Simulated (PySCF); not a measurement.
# Timings for C3H2N3: PBE, HSE06 and more

C3H2N3 (SMILES [c]1ncncn1) has 8 atoms, and is taken here as neutral and with spin multiplicity 2. A run at the HSE06/def2-TZVP level (198 basis functions) finished in 29 s in PySCF, on 1 thread of an Arm Neoverse V2. Every run below took under a minute.

Neighbour distances: C–N 1.30 to 1.34 Å, C–H 1.10 Å. Single points, run with PySCF 2.14.0 (with in-house routines). Settings: def2-TZVP (198 functions); unrestricted; density fitting. Hardware for each run: 1 thread of an Arm Neoverse V2.

| Method | Energy (hartree) | Dipole (D) | Wall time |
| --- | --- | --- | --- |
| LDA | −277.44633 | 1.69 | 15 s |
| PBE-D3(BJ) | −279.47645 | 1.58 | 19 s |
| r²SCAN-D3(BJ) | −279.64385 | 1.45 | 46 s |
| HF | −278.15227 | 1.20 | 8.1 s |
| BHandHLYP | −279.62449 | 1.38 | 19 s |
| HSE06 | −279.49425 | 1.45 | 29 s |
| PBE0-D3(BJ) | −279.47547 | 1.45 | 18 s |

With matching settings and hardware, PBE0-D3(BJ) took about as long as PBE-D3(BJ). No ratio to PBE-D3(BJ) is drawn for r²SCAN-D3(BJ), since the runs differ in settings. ⟨S²⟩ of the unrestricted determinant reaches 1.07, against 0.75 for a pure spin state.

Each time is the wall time of a single run on a shared host, where other jobs can slow it. Results belong to these settings; their convergence is not shown here.
